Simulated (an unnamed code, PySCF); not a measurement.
# The cost of calculations on C5H10BN

C5H10BN has 17 atoms, and is taken here as neutral and with spin multiplicity 1. A run at the CCSD(T)/def2-SVP level (148 basis functions) finished in 35 s in the unnamed code, on 4 threads of an Intel Xeon at 2.7 GHz, building on an earlier run.

Neighbour distances: C–N 1.18 Å, C–C 1.53 Å, B–C 1.56 to 1.57 Å, C–H 1.11 to 1.12 Å. Single points, run with the unnamed code. Settings: no search from other starts. Each run used 4 threads of an Intel Xeon at 2.7 GHz.

| Method | Basis | Energy (hartree) | Correlation energy (hartree) | HOMO–LUMO gap (eV) | Wall time | Notes |
| --- | --- | --- | --- | --- | --- | --- |
| LDA | def2-TZVP (277 functions) | −273.65962 | – | 4.14 | 2.7 s | started from an earlier run |
| PBE-D4 | def2-TZVP (277 functions) | −275.88405 | – | 4.28 | 3.5 s | started from an earlier run |
| r²SCAN-D4 | def2-TZVP (277 functions) | −276.08488 | – | 4.79 | 5.5 s | started from an earlier run |
| HF | STO-3G (45 functions) | −270.98383 | – | 15.54 | 0.35 s |  |
| CAM-B3LYP-D4 | def2-TZVP (277 functions) | −276.10657 | – | 9.13 | 6.0 s | started from an earlier run |
| PBE0-D4 | def2-TZVP (277 functions) | −275.91807 | – | 6.58 | 5.5 s | started from an earlier run |
| MP2 | def2-TZVP (277 functions) | −275.51431 | −1.10995 | – | 7.5 s | 7 frozen orbitals; started from an earlier run |
| RPA@PBE | def2-TZVP (277 functions) | −276.16797 | −1.82823 | – | 11 s | 7 frozen orbitals; started from an earlier run |
| CCSD(T) | def2-SVP (148 functions) | −275.14575 | −1.03998 | – | 35 s | 7 frozen orbitals; started from an earlier run |

No ratio to PBE-D4/def2-TZVP is drawn for the higher levels, because of different settings or a start from an earlier run.

Another geometry was used too. Neighbour distances: C–N 1.16 Å, C–C 1.52 Å, B–C 1.56 Å, C–H 1.10 to 1.11 Å. NMR calculations, computed with PySCF 2.14.0 (with in-house routines). Settings: pcSseg-1 (169 functions); density fitting. Each one ran with 1 thread of an Arm Neoverse V2.

| Method | Mean C shielding (ppm) | Mean H shielding (ppm) | HOMO–LUMO gap (eV) | Notes |
| --- | --- | --- | --- | --- |
| KT2 | 142.6 | 29.89 | 4.41 |  |
| PBE0 | 142.7 | 30.00 | 6.68 | also field gradients and fields on a grid |

The CCSD(T)/def2-SVP run was launched with `dft run in.yaml --threads 4 --pin off --events-out ev --progress --plain --max-ram 4787MiB`.

Each time is the wall time of a single run on a host shared with other jobs, which makes it rough. The times of the unnamed code are those of a development build of December 2026. Results belong to these settings; their convergence is not shown here.
